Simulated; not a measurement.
# Timings for GeSiHOF: HF and r²SCAN

GeSiHOF (SMILES O=[SiH][Ge][F]) has 5 atoms, and is taken here as neutral and with spin multiplicity 1. A run at the r²SCAN-D4/def2-SVP level (83 basis functions) finished in 1.5 s, on 1 thread of an Intel Xeon Platinum 8488C (Sapphire Rapids). Every run below took under ten seconds.

Neighbour distances: Ge–Si 2.45 Å, Ge–F 1.83 Å, Si–O 1.52 Å, Si–H 1.48 Å. Single points, computed with an electronic-structure code. Each run used 1 thread of an Intel Xeon Platinum 8488C (Sapphire Rapids).
- r²SCAN-D4 (def2-SVP, 83 functions; no search from other starts): 1.5 s; energy −2541.55751 hartree
- HF (STO-3G, 38 functions): 0.26 s; energy −2509.69466 hartree

No cost ratio is given, since the runs differ in settings.

The r²SCAN-D4/def2-SVP run was launched with `dft run input.yaml --threads 1 --pin off --max-ram 2610MiB --events-out events.jsonl --progress --plain --runs-dir runs`.

Times are wall-clock times, each measured once on a shared host, where other jobs can slow it. The times of the program are those of a development build of December 2026. Unless noted, its times include a search for a lower state from other starts. Results belong to these settings; their convergence is not shown here.
